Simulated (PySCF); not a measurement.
# How long does CAM-B3LYP take for HfNOF4?

HfNOF4 has 7 atoms, and is taken here with a charge of +1 and with spin multiplicity 1. A run at the CAM-B3LYP level (116 basis functions) took 7.9 s in PySCF, on 2 threads of an Arm Neoverse V2, building on an earlier run.

Neighbour distances: Hf–F 1.89 to 1.97 Å, N–O 1.09 Å. No bond of normal length joins HfF4 and NO, which come within 2.23 Å. Single points with forces, run with PySCF 2.14.0. Settings: Hf def2-SVP with ECP60, F def2-SVP, N def2-SVP, O def2-SVP (116 functions); density fitting; started from an earlier run. Each run used 2 threads of an Arm Neoverse V2.

| Method | Energy (hartree) | HOMO–LUMO gap (eV) | Wall time |
| --- | --- | --- | --- |
| BLYP | −576.84950 | 2.35 | 5.8 s |
| r²SCAN | −576.67872 | 2.82 | 9.2 s |
| CAM-B3LYP | −576.69993 | 7.85 | 7.9 s |
| ωB97X | −576.77283 | 10.03 | 7.7 s |

No ratio to BLYP is drawn for r²SCAN, CAM-B3LYP or ωB97X, because of a start from an earlier run.

The CAM-B3LYP run was launched with `OMP_NUM_THREADS=2 python run.py`.

Times are wall-clock times, each measured once on a shared host, where other jobs can slow it. Results belong to these settings; their convergence is not shown here.
